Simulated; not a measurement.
Timings for C5H6ClF3: HF and r²SCAN

C5H6ClF3 (SMILES CC(Cl)=C(F)CC(F)F) has 15 atoms, and is taken here as neutral and with spin multiplicity 1. A run at the r²SCAN-D4/def2-SVP level (160 basis functions) took 3.3 s, on 4 threads of an Arm Neoverse V1.

Neighbour distances: C–Cl 1.73 Å, C–F 1.35 to 1.36 Å, C–C 1.33 to 1.53 Å, C–H 1.09 to 1.10 Å. Single points, run with an electronic-structure code. Each one ran with 4 threads of an Arm Neoverse V1.

Method     Basis                     Energy (hartree)  Wall time  Notes
r²SCAN-D4  def2-SVP (160 functions)  −953.06549        3.3 s      no search from other starts
HF         STO-3G (55 functions)     −939.18790        0.28 s

No cost ratio is given, since the runs differ in settings.

The r²SCAN-D4/def2-SVP run was launched with:
    dft run input.yaml --threads 4 --pin off --max-ram 7830MiB --events-out events.jsonl --progress --plain --runs-dir runs

Times are wall-clock times, each measured once on a shared host, where other jobs can slow it. The times of the program are those of a development build of December 2026. Unless noted, its times include a search for a lower state from other starts. The results hold for the settings shown, and need not be converged.
